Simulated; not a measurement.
The cost of calculations on Ag2O

Ag2O has 3 atoms, and is taken here with a charge of −1 and with spin multiplicity 2. A run at the CCSD(T)/def2-TZVPD level (120 basis functions) finished in 46 s, on 4 threads of an Arm Neoverse V1, building on an earlier run. Every run below took under a minute.

Neighbour distances: Ag–Ag 2.86 Å, Ag–O 2.07 Å. Single points, computed with an electronic-structure code. Settings: def2-TZVPD (120 functions); unrestricted; core potential; started from an earlier run. Hardware for each run: 4 threads of an Arm Neoverse V1.

Method     Energy (hartree)  Correlation energy (hartree)  Wall time  Notes
PBE-D4     −369.20298        –                             1.6 s      no search from other starts
r²SCAN-D4  −369.30237        –                             4.6 s      no search from other starts
HF         −367.08817        –                             3.2 s      no search from other starts
B3LYP-D4   −369.34828        –                             2.4 s      no search from other starts
HSE06-D4   −369.13001        –                             2.3 s      no search from other starts
PBE0-D4    −369.13426        –                             4.6 s
B2PLYP     −368.89571        –                             5.5 s      1 frozen orbital; no search from other starts
RPA@PBE    −368.66904        −1.70030                      3.3 s      1 frozen orbital; no search from other starts
CCSD(T)    −368.24421        −1.15604                      46 s       1 frozen orbital; no search from other starts

No ratio to PBE-D4 is drawn for the higher levels, because of different settings or a start from an earlier run. The highest filled level lies above zero in at least one run, where the extra charge is then held only by the finite basis. ⟨S²⟩ of the unrestricted determinant reaches 1.71, against 0.75 for a pure spin state.

The CCSD(T) run was launched with:
    dft run in.yaml --threads 4 --pin off --events-out ev --progress --plain --max-ram 3916MiB

Each time is the wall time of a single run on a host shared with other jobs, which makes it rough. The program was a development build of December 2026, and later builds may differ in speed. Unless noted, its times include a search for a lower state from other starts. The results hold for the settings shown, and need not be converged.
